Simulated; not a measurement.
# How long does CCSD(T) take for SiH4TeSe?

SiH4TeSe (SMILES [SeH][SiH2][TeH]) has 7 atoms, and is taken here as neutral and with spin multiplicity 1. A run at the CCSD(T)/def2-TZVPP level (196 basis functions) took 20 s, on 4 threads of an Intel Xeon 6975P-C (Granite Rapids). Every run below took under a minute.

Neighbour distances include: Si–Te 2.48 Å, Si–Se 2.28 Å, Te–H 1.66 Å, Se–H 1.47 Å. Single points, run with an electronic-structure code. Settings: core potential. Hardware for each run: 4 threads of an Intel Xeon 6975P-C (Granite Rapids).

| Method | Basis | Energy (hartree) | Correlation energy (hartree) | HOMO–LUMO gap (eV) | Dipole (D) | Wall time | Notes |
| --- | --- | --- | --- | --- | --- | --- | --- |
| LDA | def2-TZVPP (196 functions) | −2956.52586 | – | 3.92 | – | 0.55 s |  |
| revPBE-D4 | def2-TZVPP (196 functions) | −2961.32970 | – | 3.97 | – | 0.80 s |  |
| B97M-V | def2-TZVPP (196 functions) | −2961.00321 | – | 4.36 | – | 2.9 s |  |
| r²SCAN-D4 | def2-TZVPP (196 functions) | −2961.59485 | – | 4.42 | 0.89 | 1.7 s | also forces |
| HSE06-D4 | def2-TZVPP (196 functions) | −2961.13085 | – | 5.01 | – | 1.4 s |  |
| PBE0-D4 | def2-TZVPP (196 functions) | −2961.13678 | – | 5.76 | – | 1.3 s |  |
| r²SCAN0-D4 | def2-TZVPP (196 functions) | −2961.55731 | – | 6.05 | – | 1.9 s |  |
| B2PLYP | def2-TZVPP (196 functions) | −2960.84483 | – | – | – | 2.2 s | 18 frozen orbitals |
| MP2 | def2-QZVPP (361 functions) | −2959.56263 | −1.34224 | – | – | 7.5 s | 18 frozen orbitals |
| RPA@PBE | def2-TZVPP (196 functions) | −2959.38266 | −1.26991 | – | – | 2.0 s | 18 frozen orbitals |
| CCSD(T) | def2-TZVPP (196 functions) | −2959.06234 | −0.90014 | – | – | 20 s | 18 frozen orbitals |

With matching settings and hardware, B2PLYP/def2-TZVPP took about 0.76 times as long as B97M-V/def2-TZVPP, RPA@PBE/def2-TZVPP about 0.69 times and CCSD(T)/def2-TZVPP about 6.7 times. A ratio under one can come from fewer iterations or a quieter host. No ratio to B97M-V/def2-TZVPP is drawn for MP2/def2-QZVPP, since the runs differ in settings.

Each time is the wall time of a single run on a shared host, where other jobs can slow it. The program was a development build of December 2026, and later builds may differ in speed. Unless noted, its times include a search for a lower state from other starts. Results belong to these settings; their convergence is not shown here.
